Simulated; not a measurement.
The cost of calculations on C2H8AlCl

C2H8AlCl has 12 atoms, and is taken here as neutral and with spin multiplicity 1. A geometry optimisation at the B3LYP-D4/6-31G* level (84 basis functions) needed 74 s, on 2 threads of an Intel Xeon at 2.5 GHz (Skylake/Cascade Lake).

Neighbour distances at the start: Al–Cl 2.20 Å, Al–C 1.96 Å, C–H 1.10 Å, H–H 0.71 Å. No bond of normal length joins C2H6AlCl and H2, which come within 2.50 Å. Geometry optimisation, run with an electronic-structure code. Settings: 6-31G* (84 functions). B3LYP-D4 took 74 s on 2 threads of an Intel Xeon at 2.5 GHz (Skylake/Cascade Lake). Result: energy −783.73364 hartree, dipole 2.48 D.

Neighbour distances at the start: Al–Cl 2.16 Å, Al–C 1.97 Å, C–H 1.11 Å, H–H 0.72 Å. No bond of normal length joins C2H6AlCl and H2, which come within 2.25 Å. Geometry optimisation, computed with an electronic-structure code. Settings: cc-pVDZ (104 functions). PBE took 36 s on 2 threads of an AMD EPYC 7R13 (Zen 3). Result: energy −783.25207 hartree, dipole 2.42 D.

The B3LYP-D4/6-31G* run was launched with:
    dft run input.yaml --threads 2 --pin off --max-ram 3072MiB --backend cpu --events-out ev --progress --plain --runs-dir out

Times are wall-clock times, each measured once on a shared host, where other jobs can slow it. The program was a development build of December 2026, and later builds may differ in speed. Unless noted, its times include a search for a lower state from other starts. Results belong to these settings; their convergence is not shown here.
